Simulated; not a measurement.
# Timings for C2H4Li: PBE, CCSD(T) and more

C2H4Li has 7 atoms, and is taken here as neutral and with spin multiplicity 2. A run at the CCSD(T)/def2-TZVPP level (137 basis functions) needed 30 s, on 2 threads of an Arm Neoverse V2. Every run below took under a minute.

Neighbour distances: C–C 1.29 Å, Li–C 1.91 to 2.13 Å, C–H 1.09 to 1.10 Å, H–H 0.75 Å. No bond of normal length joins C2H2Li and H2, which come within 2.02 Å. Single points, computed with an electronic-structure code. Settings: def2-TZVPP (137 functions); unrestricted. Each one ran with 2 threads of an Arm Neoverse V2.
- PBE-D4: 2.0 s; energy −85.89949 hartree
- r²SCAN-D4: 3.9 s; energy −85.97576 hartree
- B3LYP-D4: 1.9 s; energy −86.05404 hartree
- PBE0-D4: 1.9 s; energy −85.90760 hartree
- ωB97M-V: 7.0 s; energy −85.97018 hartree
- CCSD(T) (2 frozen orbitals): 30 s; energy −85.83421 hartree, correlation energy −0.42988 hartree

No ratio to PBE-D4 is drawn for the higher levels, because of different settings or searches for a lower state.

The CCSD(T) run was launched with `dft run in.yaml --threads 2 --pin off --events-out ev --progress --plain --max-ram 4352MiB`.

Each time is the wall time of a single run on a shared host, where other jobs can slow it. The times of the program are those of a development build of December 2026. Unless noted, its times include a search for a lower state from other starts. The results hold for the settings shown, and need not be converged.
